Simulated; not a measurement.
# Timings for BCl2F2: PBE and PBE0

BCl2F2 has 5 atoms, and is taken here as neutral and with spin multiplicity 2. A geometry optimisation at the PBE0/def2-SVP level (78 basis functions) needed 92 s, on 2 threads of an Arm Neoverse V1.

Neighbour distances at the start: Cl–Cl 2.05 Å, B–F 1.30 Å. No bond of normal length joins BF2 and Cl2, which come within 3.05 Å. Geometry optimisation, computed with an electronic-structure code. Settings: def2-SVP (78 functions); unrestricted. PBE0 took 92 s on 2 threads of an Arm Neoverse V1. Result: energy −1144.06230 hartree, dipole 1.29 D.

Neighbour distances at the start: Cl–Cl 2.06 Å, B–F 1.31 Å. No bond of normal length joins BF2 and Cl2, which come within 3.04 Å. Geometry optimisation, run with an electronic-structure code. Settings: def2-SVP (78 functions); unrestricted. PBE took 55 s on 2 threads of an Arm Neoverse V1. Result: energy −1143.98889 hartree, dipole 1.24 D.

The PBE0 run was launched with `dft run input.yaml --threads 2 --pin off --max-ram 3072MiB --backend cpu --events-out ev --progress --plain --runs-dir out`.

Times are wall-clock times, each measured once on a host shared with other jobs, which makes it rough. The times of the program are those of a development build of December 2026. Unless noted, its times include a search for a lower state from other starts. Results belong to these settings; their convergence is not shown here.
